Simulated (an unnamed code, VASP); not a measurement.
# Timings for Ge10Si14: HSE06 and more

The system is an interface cell of composition Ge10Si14. A run at the HSE06 level (24 atoms, 4×4×1 k mesh) took 29 s in the unnamed code, on one NVIDIA H100 GPU and 4 threads of an AMD EPYC 7R13 (Zen 3).

Cell: 24 atoms, edges of 3.842, 3.842 and 38.557 Å, angles of 90°, 90° and 120°. Single points with forces, populations and analysis of states, computed with the unnamed code. Settings: a 4×4×1 k mesh; no spin polarisation. Each one ran with one NVIDIA H100 GPU and 4 threads of an AMD EPYC 7R13 (Zen 3).
- r²SCAN (plane waves to 500 eV with PAW): 4.9 s; gap 0.11 eV, largest force 0.121 eV/Å
- HSE06 (plane waves to 420 eV with PAW): 29 s; gap 0.47 eV, largest force 0.107 eV/Å

No cost ratio is given, since the runs differ in settings.

The cell is the same as above. Single points with forces and stress, run with VASP 6.6.1. Settings: no spin polarisation. Hardware for each run: 1 MPI rank on an AMD EPYC (Zen 5).
- PBEsol (plane waves to 410 eV with PAW (Ge_d, Si); 6×6×1 mesh): gap 0.07 eV, largest force 0.020 eV/Å
- r²SCAN (plane waves to 450 eV with PAW (Ge_d, Si); 4×4×1 mesh; also fields on a grid): gap 0.25 eV, largest force 0.079 eV/Å

The HSE06 run was launched with `dft run in.yaml --threads 4 --pin off --max-ram 42750MiB --runs-dir r --events-out ev --progress --plain --backend cuda --devices 0, --max-vram 37GiB`.

Times are wall-clock times, each measured once on a shared host, where other jobs can slow it. Other jobs may have used the GPU too. The times of the unnamed code are those of a development build of December 2026. Gaps lie between the cell's highest filled and lowest empty level on the k mesh. Results belong to these settings; their convergence is not shown here.
